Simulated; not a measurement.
# Timings for AlSiH4O: PBE, CCSD(T) and more

AlSiH4O has 7 atoms, and is taken here with a charge of −1 and with spin multiplicity 1. A run at the CCSD(T)/def2-TZVPPD level (204 basis functions) finished in 45 s, on 2 threads of an Arm Neoverse V2. Every run below took under a minute.

Neighbour distances: Al–Si 2.36 Å, Si–H 1.60 Å, O–H 0.96 to 0.98 Å. No bond of normal length joins H2O and AlSiH2, which come within 2.72 Å. Single points, run with an electronic-structure code. Settings: def2-TZVPPD (204 functions). Hardware for each run: 2 threads of an Arm Neoverse V2.

| Method | Energy (hartree) | Correlation energy (hartree) | HOMO–LUMO gap (eV) | Wall time | Notes |
| --- | --- | --- | --- | --- | --- |
| PBE-D4 | −609.23951 | – | – | 2.4 s |  |
| r²SCAN-D4 | −609.50088 | – | – | 4.9 s |  |
| B3LYP-D4 | −609.65230 | – | – | 3.8 s |  |
| PBE0-D4 | −609.28277 | – | 3.34 | 3.2 s |  |
| ωB97M-V | −609.52386 | – | – | 12 s |  |
| CCSD(T) | −608.58370 | −0.53886 | – | 45 s | 11 frozen orbitals |

With matching settings and hardware, r²SCAN-D4 took about 2.1 times as long as PBE-D4, ωB97M-V about 4.9 times and CCSD(T) about 19 times.

The CCSD(T) run was launched with `dft run in.yaml --threads 2 --pin off --events-out ev --progress --plain --max-ram 4352MiB`.

Times are wall-clock times, each measured once on a host shared with other jobs, which makes it rough. The times of the program are those of a development build of December 2026. Unless noted, its times include a search for a lower state from other starts. The results hold for the settings shown, and need not be converged.
